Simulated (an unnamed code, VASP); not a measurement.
# Timings for ScBiO3: PBE, HSE06 and more

The system is a crystal of composition ScBiO3. A run at the HSE06 level (5 atoms, 4×4×4 k mesh) needed 15 s in the unnamed code, on 4 threads of an Arm Neoverse V1.

Cell: 5 atoms, space group Pm-3m, edges of 4.038 Å, angles of 90°, 13.17 Å³ per atom. Single points with forces and stress, run with the unnamed code. Settings: no spin polarisation.

| Method | Basis | k mesh | Gap (eV) | Pressure (GPa) | Wall time | Hardware | Notes |
| --- | --- | --- | --- | --- | --- | --- | --- |
| PBE | PAW, 420 eV | 4×4×4 | 0.79 | 3.7 | 0.76 s | 4 threads, Arm Neoverse V1 | also fields on a grid |
| r²SCAN | PAW, 500 eV | 6×6×6 | 1.15 | 0.0 | 2.4 s | 2 threads, Arm Neoverse V2 |  |
| HSE06 | PAW, 420 eV | 4×4×4 | 1.74 | −1.7 | 15 s | 4 threads, Arm Neoverse V1 |  |

No ratio to PBE is drawn for r²SCAN or HSE06, since the runs differ in hardware or settings. From PBE to HSE06 the gap goes from 0.79 to 1.74 eV.

Starting cell: 5 atoms, space group Pm-3m, edges of 4.022 Å, angles of 90°, 13.01 Å³ per atom. Relaxation of cell and atoms, computed with VASP 6.6.1. Settings: plane waves to 660 eV with PAW (Bi_d, O, Sc_sv); a 6×6×6 k mesh; no spin polarisation; r²SCAN+rVV10. Result: relaxed volume 13.15 Å³/atom, gap 1.12 eV.

r²SCAN+rVV10 includes a first relaxation with PBE.

The HSE06 run was launched with `dft run input.yaml --threads 4 --pin off --max-ram 4608MiB --backend cpu --events-out ev --progress --plain --runs-dir out`.

Each time is the wall time of a single run on a host shared with other jobs, which makes it rough. The unnamed code was a development build of December 2026, and later builds may differ in speed. Gaps are read on the k mesh, which can miss the band edges. The results hold for the settings shown, and need not be converged.
